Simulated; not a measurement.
# Timings for YCr2Si2C: PBE and r²SCAN

The system is a crystal of composition YCr2Si2C. A run at the r²SCAN level (6 atoms, 10×10×8 k mesh) needed 41 s, on 1 thread of an Arm Neoverse V1. Every run below took under a minute.

Cell: 6 atoms, space group P4/mmm, edges of 3.965, 3.965 and 5.257 Å, angles of 90°, 13.78 Å³ per atom. Single points with forces and stress, run with an electronic-structure code. Settings: a 10×10×8 k mesh; no spin polarisation. Each run used 1 thread of an Arm Neoverse V1.

| Method | Basis | Gap (eV) | Pressure (GPa) | Largest force (eV/Å) | Wall time |
| --- | --- | --- | --- | --- | --- |
| PBE | PAW, 420 eV | none | −1.8 | 0.004 | 16 s |
| r²SCAN | PAW, 500 eV | none | −3.6 | 0.084 | 41 s |

No ratio is drawn from the two times, since the runs differ in settings.

The r²SCAN run was launched with `dft run input.yaml --threads 1 --pin off --max-ram 2560MiB --backend cpu --events-out ev --progress --plain --runs-dir out`.

Each time is the wall time of a single run on a shared host, where other jobs can slow it. The program was a development build of December 2026, and later builds may differ in speed. The results hold for the settings shown, and need not be converged.
